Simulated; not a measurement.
# Timings for Ga64As63Se: r²SCAN and HSE06

The system is a supercell of composition Ga64As63Se with a charge of −1 per cell. A run at the HSE06 level (128 atoms, 1×1×1 shifted k mesh) took 4.3 min, on one NVIDIA GB200 GPU and 8 threads of an Arm Neoverse V2.

Cell: 128 atoms, edges of 16.009 Å, angles of 60°, 22.67 Å³ per atom. Single points with forces, populations and analysis of states, computed with an electronic-structure code. Settings: a 1×1×1 shifted k mesh; no spin polarisation; symmetry off. Hardware for each run: one NVIDIA GB200 GPU and 8 threads of an Arm Neoverse V2.

| Method | Basis | Gap (eV) | Largest force (eV/Å) | Wall time |
| --- | --- | --- | --- | --- |
| r²SCAN | PAW, 500 eV | 0.15 | 0.037 | 15 s |
| HSE06 | PAW, 420 eV | – | 0.045 | 4.3 min |

No cost ratio is given, since the runs differ in settings. At one k point in this cell, the results of HSE06 may be off.

The HSE06 run was launched with `dft run in.yaml --threads 8 --pin off --max-ram 118750MiB --runs-dir r --events-out ev --progress --plain --backend cuda --devices 0, --max-vram 170GiB`.

Each time is the wall time of a single run on a shared host, where other jobs can slow it. Other jobs may have used the GPU too. The program was a development build of December 2026, and later builds may differ in speed. Gaps lie between the cell's highest filled and lowest empty level on the k mesh. The results hold for the settings shown, and need not be converged.
